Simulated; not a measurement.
# Timings for CH8OSiSn: B3LYP5 and r²SCAN0

CH8OSiSn has 12 atoms, and is taken here with a charge of +1 and with spin multiplicity 2. A run at the r²SCAN0/def2-TZVPP level (266 basis functions) took 9.0 s, on 4 threads of an Intel Xeon Platinum 8488C (Sapphire Rapids).

Neighbour distances include: Sn–C 2.17 Å, Si–O 1.64 Å, C–O 1.41 Å, Sn–H 1.71 Å. Single points with forces, computed with an electronic-structure code. Settings: unrestricted; core potential. Each run used 4 threads of an Intel Xeon Platinum 8488C (Sapphire Rapids).
- B3LYP5 (def2-mTZVP, 125 functions; density fitting): 1.9 s; energy −621.50086 hartree
- r²SCAN0 (def2-TZVPP, 266 functions): 9.0 s; energy −621.57878 hartree

No cost ratio is given, since the runs differ in settings.

The r²SCAN0/def2-TZVPP run was launched with `dft run in.yaml --threads 4 --pin off --events-out ev --progress --plain --max-ram 10444MiB`.

Times are wall-clock times, each measured once on a shared host, where other jobs can slow it. The program was a development build of December 2026, and later builds may differ in speed. Unless noted, its times include a search for a lower state from other starts. Results belong to these settings; their convergence is not shown here.
